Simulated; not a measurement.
# How long does r²SCAN take for GeSi2H6?

GeSi2H6 (SMILES [SiH4].[SiH]#[GeH]) has 9 atoms, and is taken here as neutral and with spin multiplicity 1. A run at the r²SCAN-D4/def2-SVP level (98 basis functions) took 1.2 s, on 2 threads of an Intel Xeon at 2.7 GHz. Every run below took under ten seconds.

Neighbour distances: Ge–Si 2.39 Å, Ge–H 1.67 Å, Si–H 1.46 to 1.51 Å. No bond of normal length joins GeSiH2 and SiH4, which come within 2.78 Å. Single points, computed with an electronic-structure code. Hardware for each run: 2 threads of an Intel Xeon at 2.7 GHz.

| Method | Basis | Energy (hartree) | Wall time | Notes |
| --- | --- | --- | --- | --- |
| r²SCAN-D4 | def2-SVP (98 functions) | −2658.96149 | 1.2 s | no search from other starts |
| HF | STO-3G (42 functions) | −2626.27690 | 0.29 s |  |

No cost ratio is given, since the runs differ in settings.

The r²SCAN-D4/def2-SVP run was launched with `dft run input.yaml --threads 2 --pin off --max-ram 4350MiB --events-out events.jsonl --progress --plain --runs-dir runs`.

Each time is the wall time of a single run on a host shared with other jobs, which makes it rough. The times of the program are those of a development build of December 2026. Unless noted, its times include a search for a lower state from other starts. The results hold for the settings shown, and need not be converged.
